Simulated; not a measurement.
# What r²SCAN and CCSD(T) cost for C2H7FN2Si2

C2H7FN2Si2 has 14 atoms, and is taken here as neutral and with spin multiplicity 1. A run at the CCSD(T)/def2-SVP level (141 basis functions) finished in 29 s, on 4 threads of an Arm Neoverse V1.

Neighbour distances include: Si–Si 2.56 Å, Si–F 1.64 Å, Si–N 1.74 to 1.79 Å, C–N 1.39 Å. Single points, run with an electronic-structure code. Each run used 4 threads of an Arm Neoverse V1.
- MP2 (def2-TZVPP, 337 functions; 15 frozen orbitals): 13 s; energy −867.52230 hartree, correlation energy −1.21635 hartree
- CCSD(T) (def2-SVP, 141 functions; 15 frozen orbitals): 29 s; energy −866.79328 hartree, correlation energy −1.05066 hartree

No cost ratio is given, since the runs differ in settings.

Another geometry was used too. Neighbour distances include: Si–Si 2.60 Å, Si–F 1.61 Å, Si–N 1.73 to 1.76 Å, C–N 1.37 Å. Single point, run with an electronic-structure code. Settings: def2-SVP (141 functions); no search from other starts. r²SCAN-D4 took 2.2 s on 4 threads of an Arm Neoverse V1. Result: energy −868.27496 hartree.

The CCSD(T)/def2-SVP run was launched with `dft run input.yaml --threads 4 --pin off --max-ram 7830MiB --events-out events.jsonl --progress --plain --runs-dir runs`.

Times are wall-clock times, each measured once on a host shared with other jobs, which makes it rough. The program was a development build of December 2026, and later builds may differ in speed. Unless noted, its times include a search for a lower state from other starts. Results belong to these settings; their convergence is not shown here.
